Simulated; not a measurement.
# The cost of calculations on Ta23NO60

The system is a supercell of composition Ta23NO60 with a charge of +1 per cell. A run at the HSE06 level (84 atoms, 1×1×1 k mesh) took 5.4 min, on 8 threads of an Intel Xeon 6975P-C (Granite Rapids), building on an earlier run. Every run below took under ten minutes.

Cell: 84 atoms, edges of 13.272, 13.272 and 10.709 Å, angles of 90°, 90° and 50.9°, 17.42 Å³ per atom. Single points with forces, computed with an electronic-structure code. Settings: a 1×1×1 k mesh; spin-polarised; total moment held. Each one ran with 8 threads of an Intel Xeon 6975P-C (Granite Rapids).
- PBEsol (plane waves to 420 eV with PAW (an earlier set); started from an earlier run): 7.4 s; gap 0.66 eV, largest force 0.032 eV/Å, net moment 1.00 μB
- r²SCAN (plane waves to 500 eV with PAW (an earlier set)): 40 s; gap 1.45 eV, largest force 0.775 eV/Å, net moment 1.00 μB
- HSE06 (plane waves to 420 eV with PAW (an earlier set); started from an earlier run; also populations, field gradients and analysis of states): 5.4 min; gap 2.74 eV, largest force 1.348 eV/Å, net moment 1.00 μB

No ratio to PBEsol is drawn for r²SCAN or HSE06, since the runs differ in settings. The gap is 2.08 eV wider with HSE06 than with PBEsol.

The HSE06 run was launched with `dft run input.yaml --threads 8 --pin off --max-ram 19783MiB --backend cpu --events-out ev --progress --plain --runs-dir out`.

Each time is the wall time of a single run on a shared host, where other jobs can slow it. The times of the program are those of a development build of December 2026. With spin, its times can include a search for a lower state. Gaps lie between the cell's highest filled and lowest empty level on the k mesh. The results hold for the settings shown, and need not be converged.
